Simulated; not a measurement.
# What r²SCAN and CCSD(T) cost for C5H2N4

C5H2N4 (SMILES N#Cc1cncn1C#N) has 11 atoms, and is taken here as neutral and with spin multiplicity 1. A run at the CCSD(T)/def2-SVP level (136 basis functions) took 32 s, on 2 threads of an Intel Xeon Platinum 8488C (Sapphire Rapids). Every run below took under a minute.

Neighbour distances: C–N 1.16 to 1.41 Å, C–C 1.38 to 1.42 Å, C–H 1.09 Å. Single points, run with an electronic-structure code. Each one ran with 2 threads of an Intel Xeon Platinum 8488C (Sapphire Rapids).
- MP2 (def2-TZVPP, 307 functions; 9 frozen orbitals): 13 s; energy −409.91628 hartree, correlation energy −1.52437 hartree
- CCSD(T) (def2-SVP, 136 functions; 9 frozen orbitals): 32 s; energy −409.25953 hartree, correlation energy −1.33314 hartree

No ratio is drawn from the two times, since the runs differ in settings.

Another geometry was used too. Neighbour distances: C–N 1.14 to 1.39 Å, C–C 1.38 to 1.40 Å, C–H 1.07 Å. Single point, run with an electronic-structure code. Settings: def2-SVP (136 functions); no search from other starts. r²SCAN-D4 took 2.0 s on 2 threads of an Intel Xeon Platinum 8488C (Sapphire Rapids). Result: energy −410.13847 hartree, HOMO–LUMO gap 4.35 eV.

The CCSD(T)/def2-SVP run was launched with `dft run input.yaml --threads 2 --pin off --max-ram 5220MiB --events-out events.jsonl --progress --plain --runs-dir runs`.

Each time is the wall time of a single run on a shared host, where other jobs can slow it. The times of the program are those of a development build of December 2026. Unless noted, its times include a search for a lower state from other starts. Results belong to these settings; their convergence is not shown here.
